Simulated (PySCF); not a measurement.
# CH3BClI: results and run times by method

CH3BClI (SMILES CB(Cl)I) has 7 atoms, and is taken here as neutral and with spin multiplicity 1. A run at the PBE0/def2-SVP level (87 basis functions) took 27 s in PySCF, on 1 thread of an Arm Neoverse V2. Every run below took under five minutes.

Neighbour distances: B–I 2.14 Å, B–Cl 1.74 Å, B–C 1.55 Å, C–H 1.09 to 1.10 Å. Single points with forces, run with PySCF 2.14.0. Settings: core potential. Hardware for each run: 1 thread of an Arm Neoverse V2.

| Method | Basis | Energy (hartree) | HOMO–LUMO gap (eV) | Dipole (D) | Wall time |
| --- | --- | --- | --- | --- | --- |
| PBE | def2-SVP (87 functions) | −822.24560 | 4.01 | 1.34 | 28 s |
| TPSS | def2-TZVP (167 functions) | −822.70682 | 4.19 | 1.33 | 3.0 min |
| HF | def2-SVP (87 functions) | −820.33847 | 12.31 | 1.67 | 6.0 s |
| PBE0 | def2-SVP (87 functions) | −822.32692 | 6.06 | 1.47 | 27 s |
| ωB97X | def2-SVP (87 functions) | −822.57832 | 10.53 | 1.50 | 39 s |

On like hardware and at like settings, PBE0/def2-SVP took about as long as PBE/def2-SVP. No ratio to PBE/def2-SVP is drawn for TPSS/def2-TZVP, since the runs differ in settings.

The PBE0/def2-SVP run was launched with `OMP_NUM_THREADS=1 python job.py`.

Each time is the wall time of a single run on a shared host, where other jobs can slow it. The results hold for the settings shown, and need not be converged.
